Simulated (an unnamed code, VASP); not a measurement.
# The cost of calculations on Cu4Br2Cl2

The system is an interface cell of composition Cu4Br2Cl2. A run at the HSE06 level (8 atoms, 4×3×2 k mesh) finished in 30 s in the unnamed code, on 7 threads of an Arm Neoverse V2.

Cell: 8 atoms, edges of 3.740, 5.290 and 7.930 Å, angles of 90°. Single point with forces, populations and analysis of states, run with the unnamed code. Settings: plane waves to 420 eV with PAW; a 4×3×2 k mesh; no spin polarisation. HSE06 took 30 s on 7 threads of an Arm Neoverse V2. Result: gap 2.39 eV, largest force 0.056 eV/Å.

The cell is the same as above. Single point with forces and stress, run with VASP 6.6.1. Settings: plane waves to 520 eV with PAW (Br, Cl, Cu); a 6×4×3 k mesh; no spin polarisation. PBEsol result: gap 0.57 eV, largest force 0.019 eV/Å.

The HSE06 run was launched with `dft run in.yaml --threads 7 --pin off --max-ram 13300MiB --runs-dir r --events-out ev --progress --plain`.

Each time is the wall time of a single run on a host shared with other jobs, which makes it rough. The unnamed code was a development build of December 2026, and later builds may differ in speed. Gaps lie between the cell's highest filled and lowest empty level on the k mesh. Results belong to these settings; their convergence is not shown here.
